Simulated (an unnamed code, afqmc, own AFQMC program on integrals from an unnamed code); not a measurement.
# CH3F2Ta at 9 levels of theory: results, times and hardware

CH3F2Ta has 7 atoms, and is taken here as neutral and with spin multiplicity 1. A run at the CCSD(T)/def2-QZVPP level (342 basis functions) took 14 s in the unnamed code, on one NVIDIA H100 GPU and 1 thread of an AMD EPYC 7R13 (Zen 3).

Neighbour distances: Ta–F 1.86 Å, Ta–C 2.10 Å, C–H 1.10 to 1.11 Å. Single points, run with the unnamed code. Settings: core potential. Hardware for each run: one NVIDIA H100 GPU and 1 thread of an AMD EPYC 7R13 (Zen 3).

| Method | Basis | Energy (hartree) | Correlation energy (hartree) | Wall time | Notes |
| --- | --- | --- | --- | --- | --- |
| PBE | def2-TZVP (151 functions) | −296.59500 | – | 4.4 s | unrestricted |
| r²SCAN | def2-TZVP (151 functions) | −296.73346 | – | 7.0 s | unrestricted |
| HF | def2-SVP (89 functions) | −294.77752 | – | 7.0 s | unrestricted |
| B3LYP | def2-TZVP (151 functions) | −296.83496 | – | 8.0 s | unrestricted |
| PBE0 | def2-TZVP (151 functions) | −296.55128 | – | 7.0 s | unrestricted |
| ωB97M-V | def2-TZVP (151 functions) | −296.64556 | – | 9.5 s | unrestricted |
| B2PLYP | def2-TZVP (151 functions) | −296.47535 | – | 7.5 s | 7 frozen orbitals; unrestricted |
| CCSD(T) | def2-TZVPP (191 functions) | −295.96398 | −0.87648 | 7.0 s | 7 frozen orbitals |
| CCSD(T) | def2-QZVPP (342 functions) | −296.04052 | −0.94087 | 14 s | 7 frozen orbitals |

No ratio to PBE/def2-TZVP is drawn for the higher levels, because of different settings or searches for a lower state. ⟨S²⟩ of the unrestricted determinant reaches 0.75, against 0.00 for a pure spin state.

The geometry is the same as above. Single point, run with afqmc (an in-house AFQMC program). Settings: def2-SVP (89 functions); 26 correlated electrons; integrals made beforehand; AFQMC/CISD (phaseless, with the CISD trial state; statistical error 0.25 millihartree). Result: energy −295.45444 hartree.

The CCSD(T)/def2-QZVPP run was launched with `dft run in.yaml --threads 1 --pin off --events-out ev --progress --plain --max-ram 24576MiB --backend cuda --devices 0, --max-vram 18GiB`.

Times are wall-clock times, each measured once on a shared host, where other jobs can slow it. Other jobs may have used the GPU too. The times of the unnamed code are those of a development build of December 2026. Unless noted, its times include a search for a lower state from other starts. Results belong to these settings; their convergence is not shown here.
